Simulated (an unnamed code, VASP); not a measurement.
# How long does r²SCAN take for RbLuO2?

The system is a crystal of composition RbLuO2. A relaxation of cell and atoms at the r²SCAN+rVV10 level (4 atoms, 6×6×6 k mesh) finished in 31 s in the unnamed code, on 2 threads of an Arm Neoverse V2.

Starting cell: 4 atoms, space group P4/mmm, edges of 3.616, 3.616 and 4.868 Å, angles of 90°, 15.91 Å³ per atom. Relaxation of cell and atoms, computed with the unnamed code. Further output: fields on a grid. Settings: plane waves to 500 eV with PAW; a 6×6×6 k mesh; no spin polarisation. r²SCAN+rVV10 took 31 s on 2 threads of an Arm Neoverse V2. Result: relaxed volume 16.00 Å³/atom, gap 0.48 eV.

The cell is the same as at the start above. Single point with forces and stress, run with VASP 6.6.1. Settings: plane waves to 600 eV with PAW (Lu, O, Rb_sv); a 6×6×4 k mesh; no spin polarisation; PBEsol. Result: gap 0.08 eV, pressure 0.5 GPa.

The r²SCAN+rVV10 run was launched with `dft run input.yaml --threads 2 --pin off --max-ram 2211MiB --backend cpu --events-out ev --progress --plain --runs-dir out`.

Each time is the wall time of a single run on a shared host, where other jobs can slow it. The unnamed code was a development build of December 2026, and later builds may differ in speed. Gaps are read on the k mesh, which can miss the band edges. The results hold for the settings shown, and need not be converged.
